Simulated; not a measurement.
# What PBE and CCSD(T) cost for C4K

C4K has 5 atoms, and is taken here with a charge of +1 and with spin multiplicity 1. A run at the CCSD(T)/def2-TZVPP level (157 basis functions) finished in 84 s, on 2 threads of an Arm Neoverse V2, building on an earlier run. Every run below took under five minutes.

Neighbour distances: K–C 2.82 to 3.07 Å, C–C 1.29 to 1.34 Å. Single points, run with an electronic-structure code. Settings: no search from other starts; started from an earlier run. Each run used 2 threads of an Arm Neoverse V2.
- PBE-D4 (def2-TZVP, 157 functions): 3.3 s; energy −751.44249 hartree
- r²SCAN-D4 (def2-TZVP, 157 functions): 5.5 s; energy −751.72281 hartree, HOMO–LUMO gap 0.03 eV
- PBE0-D4 (def2-TZVP, 157 functions): 6.5 s; energy −751.48513 hartree, HOMO–LUMO gap 1.81 eV
- CCSD(T) (def2-TZVPP, 157 functions; 9 frozen orbitals): 84 s; energy −750.93946 hartree, correlation energy −0.76251 hartree

No ratio to PBE-D4/def2-TZVP is drawn for r²SCAN-D4/def2-TZVP, PBE0-D4/def2-TZVP or CCSD(T)/def2-TZVPP, because of different settings or a start from an earlier run.

The CCSD(T)/def2-TZVPP run was launched with `dft run in.yaml --threads 2 --pin off --events-out ev --progress --plain --max-ram 4352MiB`.

Each time is the wall time of a single run on a host shared with other jobs, which makes it rough. The program was a development build of December 2026, and later builds may differ in speed. Results belong to these settings; their convergence is not shown here.
